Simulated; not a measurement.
# CH6ClInSn: results and run times by method

CH6ClInSn (SMILES [CH3][In]([Cl])[SnH3]) has 10 atoms, and is taken here as neutral and with spin multiplicity 3, which need not be its ground state. A run at the PBE0/def2-TZVPD level (249 basis functions) needed 36 s, on 2 threads of an Intel Xeon Platinum 8488C (Sapphire Rapids).

Neighbour distances include: In–Sn 2.80 Å, In–Cl 2.40 Å, In–C 2.18 Å, Sn–H 1.72 Å. Single point, computed with an electronic-structure code. Settings: def2-TZVPD (249 functions); unrestricted; core potential. PBE0 took 36 s on 2 threads of an Intel Xeon Platinum 8488C (Sapphire Rapids). Result: energy −906.09708 hartree.

Another geometry was used too. Neighbour distances include: In–Sn 2.82 Å, In–Cl 2.31 Å, In–C 2.24 Å, Sn–H 1.70 Å. Single point, computed with an electronic-structure code. Settings: def2-SVP (114 functions); unrestricted; no search from other starts; core potential. r²SCAN-D4 took 4.2 s on 2 threads of an Intel Xeon Platinum 8488C (Sapphire Rapids). Result: energy −906.16873 hartree.

The PBE0/def2-TZVPD run was launched with `dft run input.yaml --threads 2 --pin off --max-ram 4350MiB --events-out events.jsonl --progress --plain --runs-dir runs`.

Times are wall-clock times, each measured once on a shared host, where other jobs can slow it. The times of the program are those of a development build of December 2026. Unless noted, its times include a search for a lower state from other starts. The results hold for the settings shown, and need not be converged.
